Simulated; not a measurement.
# The cost of calculations on C3H11GeNO

C3H11GeNO (SMILES CC[O][GeH2][NH]C) has 17 atoms, and is taken here as neutral and with spin multiplicity 1. A run at the r²SCAN-D4/def2-SVP level (157 basis functions) needed 2.4 s, on 4 threads of an Arm Neoverse V1. Every run below took under ten seconds.

Neighbour distances include: Ge–O 1.74 Å, Ge–N 1.82 Å, C–O 1.41 Å, C–N 1.45 Å. Single points, run with an electronic-structure code. Each one ran with 4 threads of an Arm Neoverse V1.

| Method | Basis | Energy (hartree) | Wall time | Notes |
| --- | --- | --- | --- | --- |
| r²SCAN-D4 | def2-SVP (157 functions) | −2327.32565 | 2.4 s | no search from other starts |
| HF | STO-3G (54 functions) | −2297.99867 | 0.26 s |  |

No ratio is drawn from the two times, since the runs differ in settings.

The r²SCAN-D4/def2-SVP run was launched with `dft run input.yaml --threads 4 --pin off --max-ram 7830MiB --events-out events.jsonl --progress --plain --runs-dir runs`.

Times are wall-clock times, each measured once on a shared host, where other jobs can slow it. The program was a development build of December 2026, and later builds may differ in speed. Unless noted, its times include a search for a lower state from other starts. Results belong to these settings; their convergence is not shown here.
